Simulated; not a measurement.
# How long does CCSD(T) take for CB?

CB has 2 atoms, and is taken here with a charge of +1 and with spin multiplicity 5, which need not be its ground state. A run at the CCSD(T)/def2-QZVPP level (114 basis functions) needed 1.8 s, on 4 threads of an Arm Neoverse V1. Every run below took under ten seconds.

Neighbour distances: B–C 1.48 Å. Single points, computed with an electronic-structure code. Settings: def2-QZVPP (114 functions); unrestricted.

| Method | Energy (hartree) | Correlation energy (hartree) | Wall time | Hardware | Notes |
| --- | --- | --- | --- | --- | --- |
| BLYP | −62.27502 | – | 1.3 s | 1 thread, Arm Neoverse V1 |  |
| PBE | −62.20208 | – | 1.3 s | 1 thread, Arm Neoverse V1 |  |
| B97M-V | −62.31261 | – | 3.7 s | 1 thread, Arm Neoverse V1 |  |
| r²SCAN | −62.27168 | – | 2.3 s | 1 thread, Arm Neoverse V1 |  |
| HF | −62.02349 | – | 1.0 s | 1 thread, Arm Neoverse V1 |  |
| B3LYP | −62.29346 | – | 1.4 s | 1 thread, Arm Neoverse V1 |  |
| PBE0 | −62.21392 | – | 1.2 s | 1 thread, Arm Neoverse V1 |  |
| ωB97M-V | −62.27104 | – | 3.2 s | 1 thread, Arm Neoverse V1 |  |
| B2PLYP | −62.23742 | – | 2.1 s | 1 thread, Arm Neoverse V1 | 2 frozen orbitals |
| CCSD(T) | −62.15177 | −0.12828 | 1.8 s | 4 threads, Arm Neoverse V1 | 2 frozen orbitals |

No ratio to PBE is drawn for the higher levels, because of different hardware or searches for a lower state.

The CCSD(T) run was launched with `dft run in.yaml --threads 4 --pin off --events-out ev --progress --plain --max-ram 9574MiB`.

Times are wall-clock times, each measured once on a shared host, where other jobs can slow it. The times of the program are those of a development build of December 2026. Unless noted, its times include a search for a lower state from other starts. Results belong to these settings; their convergence is not shown here.
